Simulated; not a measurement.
What PBE and HSE06 cost for Ga4AsP3

The system is a crystal of composition Ga4AsP3. A run at the HSE06 level (8 atoms, 6×6×2 k mesh) needed 4.6 min, on 4 threads of an AMD EPYC 7R43 (Zen 3). Every run below took under five minutes.

Cell: 8 atoms, space group P3m1, edges of 3.879, 3.879 and 12.801 Å, angles of 90°, 90° and 120°, 20.85 Å³ per atom. Single points with forces, stress and bands on a path, computed with an electronic-structure code. Settings: no spin polarisation. Each run used 4 threads of an AMD EPYC 7R43 (Zen 3).

Method  Basis        k mesh   Gap (eV)  Pressure (GPa)  Largest force (eV/Å)  Wall time  Notes
PBE     PAW, 420 eV  12×12×2  1.03      2.5             0.066                 26 s       also fields on a grid
r²SCAN  PAW, 500 eV  12×12×2  1.40      0.0             0.002                 24 s       also fields on a grid
HSE06   PAW, 420 eV  6×6×2    1.80      0.7             0.017                 4.6 min
PBE0    PAW, 420 eV  6×6×2    2.45      0.4             0.016                 4.6 min

No ratio to PBE is drawn for r²SCAN, HSE06 or PBE0, since the runs differ in settings.

Starting cell: 8 atoms, space group P3m1, edges of 3.922, 3.922 and 12.932 Å, angles of 90°, 90° and 120°, 21.54 Å³ per atom. Relaxation of cell and atoms, computed with an electronic-structure code. Further output: fields on a grid. Settings: plane waves to 500 eV with PAW; a 12×12×2 k mesh; no spin polarisation. r²SCAN took 89 s on 4 threads of an AMD EPYC 7R43 (Zen 3). Result: relaxed volume 20.85 Å³/atom, gap 1.40 eV.

The HSE06 run was launched with:
    dft run input.yaml --threads 4 --pin off --max-ram 6451MiB --backend cpu --events-out ev --progress --plain --runs-dir out

Each time is the wall time of a single run on a host shared with other jobs, which makes it rough. The program was a development build of December 2026, and later builds may differ in speed. Gaps are read on the k mesh, which can miss the band edges. Results belong to these settings; their convergence is not shown here.
